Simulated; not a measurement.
# SnSi2H3F: results and run times by method

SnSi2H3F (SMILES F[Si]([SiH3])=[Sn]) has 7 atoms, and is taken here as neutral and with spin multiplicity 3, which need not be its ground state. A run at the CCSD(T)/def2-SVP level (91 basis functions) finished in 22 s, on 1 thread of an Intel Xeon 6975P-C (Granite Rapids).

Neighbour distances: Sn–Si 2.54 Å, Si–Si 2.36 Å, Si–F 1.64 Å, Si–H 1.49 to 1.50 Å. Single points, computed with an electronic-structure code. Settings: unrestricted; core potential. Hardware for each run: 1 thread of an Intel Xeon 6975P-C (Granite Rapids).
- MP2 (def2-TZVPP, 207 functions; 15 frozen orbitals): 15 s; energy −893.25778 hartree, correlation energy −0.76022 hartree
- CCSD(T) (def2-SVP, 91 functions; 15 frozen orbitals): 22 s; energy −892.65018 hartree, correlation energy −0.49967 hartree

No ratio is drawn from the two times, since the runs differ in settings.

The CCSD(T)/def2-SVP run was launched with `dft run input.yaml --threads 1 --pin off --max-ram 2610MiB --events-out events.jsonl --progress --plain --runs-dir runs`.

Each time is the wall time of a single run on a host shared with other jobs, which makes it rough. The program was a development build of December 2026, and later builds may differ in speed. Unless noted, its times include a search for a lower state from other starts. Results belong to these settings; their convergence is not shown here.
